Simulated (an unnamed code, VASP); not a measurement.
# InAl3Sb4 at 5 levels of theory: results, times and hardware

The system is a crystal of composition InAl3Sb4. A run at the HSE06 level (8 atoms, 4×4×2 k mesh) needed 56 s in the unnamed code, on one NVIDIA H100 GPU and 2 threads of an AMD EPYC 7R13 (Zen 3).

Cell: 8 atoms, space group Cm, edges of 7.675 Å, angles of 99.6°, 99.6° and 33.6°, 30.78 Å³ per atom. Single points with forces, stress and bands on a path, run with the unnamed code. Settings: no spin polarisation.

| Method | Basis | k mesh | Gap (eV) | Pressure (GPa) | Largest force (eV/Å) | Wall time | Hardware | Notes |
| --- | --- | --- | --- | --- | --- | --- | --- | --- |
| PBE | PAW, 420 eV | 6×6×4 | 0.90 | 1.3 | 0.055 | 40 s | 2 threads, AMD EPYC 7R13 (Zen 3) |  |
| r²SCAN | PAW, 500 eV | 6×6×4 | 1.26 | 0.0 | 0.001 | 50 s | 2 threads, AMD EPYC 7R13 (Zen 3) | also fields on a grid |
| HSE06 | PAW, 420 eV | 4×4×2 | 1.54 | −0.2 | 0.026 | 56 s | 1 × NVIDIA H100 + 2 threads, AMD EPYC 7R13 (Zen 3) |  |
| PBE0 | PAW, 420 eV | 4×4×2 | 2.17 | −0.3 | 0.034 | 66 s | 1 × NVIDIA H100 + 2 threads, AMD EPYC 7R13 (Zen 3) |  |

No ratio to PBE is drawn for r²SCAN, HSE06 or PBE0, since the runs differ in hardware or settings.

Starting cell: 8 atoms, space group Cm, edges of 4.453, 7.712 and 7.712 Å, angles of 99.6°, 90° and 106.8°, 31.21 Å³ per atom. Relaxations of cell and atoms, computed with VASP 6.6.1. Settings: no spin polarisation.

| Method | Basis | k mesh | Relaxed volume (Å³/atom) | Gap (eV) | Hardware |
| --- | --- | --- | --- | --- | --- |
| LDA | PAW (Al, In_d, Sb), 300 eV | 4×4×3 | 29.75 | 0.91 | 2 MPI ranks, Intel Xeon Platinum 8488C (Sapphire Rapids) |
| r²SCAN | PAW (Al, In_d, Sb), 550 eV | 6×6×4 | 30.84 | 1.25 | 1 MPI rank, Intel Xeon |

r²SCAN includes a first relaxation with PBE.

Each step of the r²SCAN (VASP) run was launched with `mpirun -np 1 vasp_std > vasp.out`.

Each time is the wall time of a single run on a shared host, where other jobs can slow it. Other jobs may have used the GPU too. The times of the unnamed code are those of a development build of December 2026. Gaps are read on the k mesh, which can miss the band edges. Results belong to these settings; their convergence is not shown here.
